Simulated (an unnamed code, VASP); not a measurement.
# The cost of calculations on Mg3ZnS4

The system is a crystal of composition Mg3ZnS4. A run at the HSE06 level (8 atoms, 4×4×4 k mesh) needed 28 s in the unnamed code, on one NVIDIA H100 GPU and 2 threads of an AMD EPYC 7R13 (Zen 3).

Cell: 8 atoms, space group Pm-3m, edges of 5.169 Å, angles of 90°, 17.27 Å³ per atom. Single points with forces, stress and bands on a path, run with the unnamed code. Settings: no spin polarisation.
- PBE (plane waves to 420 eV with PAW; 6×6×6 mesh): 4.5 s on 2 threads of an AMD EPYC 7R13 (Zen 3); gap 0.12 eV, pressure 1.4 GPa
- r²SCAN (plane waves to 500 eV with PAW; 6×6×6 mesh): 5.8 s on 2 threads of an AMD EPYC 7R13 (Zen 3); gap 0.61 eV, pressure 0.0 GPa
- HSE06 (plane waves to 420 eV with PAW; 4×4×4 mesh; also fields on a grid): 28 s on one NVIDIA H100 GPU and 2 threads of an AMD EPYC 7R13 (Zen 3); gap 1.19 eV, pressure −0.2 GPa

No ratio to PBE is drawn for r²SCAN or HSE06, since the runs differ in hardware or settings.

Starting cell: 8 atoms, space group Pm-3m, edges of 5.200 Å, angles of 90°, 17.58 Å³ per atom. Relaxation of cell and atoms, run with VASP 6.6.1. Settings: plane waves to 660 eV with PAW (Mg, S, Zn); a 4×4×4 k mesh; no spin polarisation; r²SCAN. Result: relaxed volume 17.19 Å³/atom, gap 0.60 eV.

r²SCAN includes a first relaxation with PBE.

Each step of the r²SCAN (VASP) run was launched with `mpirun -np 1 vasp_std > vasp.out`.

Times are wall-clock times, each measured once on a shared host, where other jobs can slow it. Other jobs may have used the GPU too. The times of the unnamed code are those of a development build of December 2026. Gaps are read on the k mesh, which can miss the band edges. Results belong to these settings; their convergence is not shown here.
